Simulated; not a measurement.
# SiP2N2H8 at 11 levels of theory: results, times and hardware

SiP2N2H8 (SMILES NP[SiH](N)P) has 13 atoms, and is taken here as neutral and with spin multiplicity 1. A run at the CCSD(T)/def2-TZVPP level (300 basis functions) finished in 15 min, on 4 threads of an Arm Neoverse V1.

Neighbour distances include: Si–P 2.25 to 2.26 Å, P–N 1.71 Å, Si–N 1.73 Å, P–H 1.42 to 1.43 Å. Single points, run with an electronic-structure code. Each run used 4 threads of an Arm Neoverse V1.

| Method | Basis | Energy (hartree) | Correlation energy (hartree) | HOMO–LUMO gap (eV) | Dipole (D) | Wall time | Notes |
| --- | --- | --- | --- | --- | --- | --- | --- |
| BLYP-D4 | def2-TZVPP (300 functions) | −1086.61250 | – | 4.63 | – | 3.3 s |  |
| revPBE-D4 | def2-TZVPP (300 functions) | −1086.45160 | – | 4.70 | – | 3.3 s |  |
| B97M-V | def2-TZVPP (300 functions) | −1086.37698 | – | 5.18 | – | 15 s |  |
| r²SCAN-D4 | def2-TZVPP (300 functions) | −1086.50430 | – | 5.22 | 2.86 | 7.5 s | also forces |
| CAM-B3LYP-D4 | def2-TZVPP (300 functions) | −1086.62149 | – | 8.91 | – | 7.5 s |  |
| HSE06-D4 | def2-TZVPP (300 functions) | −1086.11704 | – | 5.90 | – | 7.5 s |  |
| PBE0-D4 | def2-TZVPP (300 functions) | −1086.14437 | – | 6.67 | – | 6.5 s |  |
| PBE-QIDH | def2-TZVPP (300 functions) | −1085.85992 | – | – | – | 11 s | 17 frozen orbitals |
| MP2 | def2-QZVPP (564 functions) | −1085.05764 | −0.93245 | – | – | 45 s | 17 frozen orbitals |
| RPA@PBE | def2-TZVPP (300 functions) | −1085.50574 | −1.48432 | – | – | 8.0 s | 17 frozen orbitals |
| CCSD(T) | def2-TZVPP (300 functions) | −1085.06076 | −0.96999 | – | – | 15 min | 17 frozen orbitals |

With matching settings and hardware, PBE-QIDH/def2-TZVPP took about 3.4 times as long as BLYP-D4/def2-TZVPP, RPA@PBE/def2-TZVPP about 2.5 times and CCSD(T)/def2-TZVPP about 280 times. No ratio to BLYP-D4/def2-TZVPP is drawn for r²SCAN-D4/def2-TZVPP or MP2/def2-QZVPP, since the runs differ in settings.

The CCSD(T)/def2-TZVPP run was launched with `dft run in.yaml --threads 4 --pin off --events-out ev --progress --plain --max-ram 10444MiB`.

Each time is the wall time of a single run on a shared host, where other jobs can slow it. The program was a development build of December 2026, and later builds may differ in speed. Unless noted, its times include a search for a lower state from other starts. Results belong to these settings; their convergence is not shown here.
